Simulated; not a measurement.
# Timings for C6H16Cl2N2Ti: BLYP, CCSD(T) and more

C6H16Cl2N2Ti (SMILES CC(C)[NH][Ti]([Cl])([Cl])[NH]C(C)C) has 27 atoms, and is taken here as neutral and with spin multiplicity 1. A run at the CCSD(T)/def2-TZVPP level (620 basis functions) took 2.0 min, on one NVIDIA H100 GPU and 11 threads of an AMD EPYC 7R13 (Zen 3). Every run below took under five minutes.

Neighbour distances include: Ti–Cl 2.22 to 2.23 Å, Ti–N 1.85 Å, C–N 1.45 Å, C–C 1.52 Å. Single points, run with an electronic-structure code. Hardware for each run: one NVIDIA H100 GPU and 11 threads of an AMD EPYC 7R13 (Zen 3).

| Method | Basis | Energy (hartree) | Correlation energy (hartree) | HOMO–LUMO gap (eV) | Dipole (D) | Wall time | Notes |
| --- | --- | --- | --- | --- | --- | --- | --- |
| BLYP-D4 | def2-TZVPP (620 functions) | −2117.94290 | – | 2.91 | – | 6.0 s |  |
| revPBE-D4 | def2-TZVPP (620 functions) | −2117.74039 | – | 2.95 | – | 4.5 s |  |
| B97M-V | def2-TZVPP (620 functions) | −2117.58363 | – | 3.34 | – | 5.0 s |  |
| r²SCAN-D4 | def2-TZVPP (620 functions) | −2117.75587 | – | 3.26 | 4.51 | 6.0 s | also forces |
| HSE06-D4 | def2-TZVPP (620 functions) | −2117.08137 | – | 4.41 | – | 7.5 s |  |
| PBE0-D4 | def2-TZVPP (620 functions) | −2117.12722 | – | 5.19 | – | 4.5 s |  |
| ωB97X-V | def2-TZVPP (620 functions) | −2117.66696 | – | 9.72 | – | 7.0 s |  |
| PBE-QIDH | def2-TZVPP (620 functions) | −2116.78186 | – | – | – | 6.5 s | 23 frozen orbitals |
| MP2 | def2-QZVPP (1169 functions) | −2115.72069 | −2.48366 | – | – | 11 s | 23 frozen orbitals |
| RPA@PBE | def2-TZVPP (620 functions) | −2116.75989 | −3.74924 | – | – | 6.5 s | 23 frozen orbitals |
| CCSD(T) | def2-TZVPP (620 functions) | −2115.69861 | −2.51811 | – | – | 2.0 min | 23 frozen orbitals |

No ratio to BLYP-D4/def2-TZVPP is drawn for the higher levels, because of different settings or a GPU on a shared host.

The CCSD(T)/def2-TZVPP run was launched with `dft run in.yaml --threads 11 --pin off --events-out ev --progress --plain --max-ram 174080MiB --backend cuda --devices 0, --max-vram 75GiB`.

Times are wall-clock times, each measured once on a host shared with other jobs, which makes it rough. The times of the program are those of a development build of December 2026. Unless noted, its times include a search for a lower state from other starts. The results hold for the settings shown, and need not be converged.
